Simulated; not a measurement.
# How long does r²SCAN take for LiSiNHTe?

LiSiNHTe (SMILES [LiH]1[N]2[Si][Te]12) has 5 atoms, and is taken here as neutral and with spin multiplicity 2. A run at the r²SCAN-D4/def2-SVP level (72 basis functions) finished in 7.8 s, on 1 thread of an Arm Neoverse V1. Every run below took under ten seconds.

Neighbour distances include: Si–Te 2.55 Å, N–Te 2.04 Å, Li–Te 2.70 Å, Si–N 1.67 Å. Single points, computed with an electronic-structure code. Settings: unrestricted. Each one ran with 1 thread of an Arm Neoverse V1.
- r²SCAN-D4 (def2-SVP, 72 functions; no search from other starts; core potential): 7.8 s; energy −620.20066 hartree
- HF (STO-3G, 47 functions): 3.0 s; energy −6894.36911 hartree

No cost ratio is given, since the runs differ in settings.

The r²SCAN-D4/def2-SVP run was launched with `dft run input.yaml --threads 1 --pin off --max-ram 2610MiB --events-out events.jsonl --progress --plain --runs-dir runs`.

Each time is the wall time of a single run on a shared host, where other jobs can slow it. The program was a development build of December 2026, and later builds may differ in speed. Unless noted, its times include a search for a lower state from other starts. Results belong to these settings; their convergence is not shown here.
